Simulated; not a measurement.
# CH3LiOS: results and run times by method

CH3LiOS has 7 atoms, and is taken here as neutral and with spin multiplicity 1. A run at the r²SCAN-D4/def2-SVP level (70 basis functions) took 1.5 s, on 2 threads of an Arm Neoverse V1. Every run below took under ten seconds.

Neighbour distances include: C–S 1.73 Å, Li–S 2.53 Å, C–O 1.20 Å, Li–O 1.92 Å. Single points, run with an electronic-structure code. Each one ran with 2 threads of an Arm Neoverse V1.

| Method | Basis | Energy (hartree) | Wall time | Notes |
| --- | --- | --- | --- | --- |
| r²SCAN-D4 | def2-SVP (70 functions) | −520.47373 | 1.5 s | no search from other starts |
| HF | STO-3G (27 functions) | −513.47044 | 0.10 s |  |

No cost ratio is given, since the runs differ in settings.

The r²SCAN-D4/def2-SVP run was launched with `dft run input.yaml --threads 2 --pin off --max-ram 4350MiB --events-out events.jsonl --progress --plain --runs-dir runs`.

Times are wall-clock times, each measured once on a host shared with other jobs, which makes it rough. The times of the program are those of a development build of December 2026. Unless noted, its times include a search for a lower state from other starts. The results hold for the settings shown, and need not be converged.
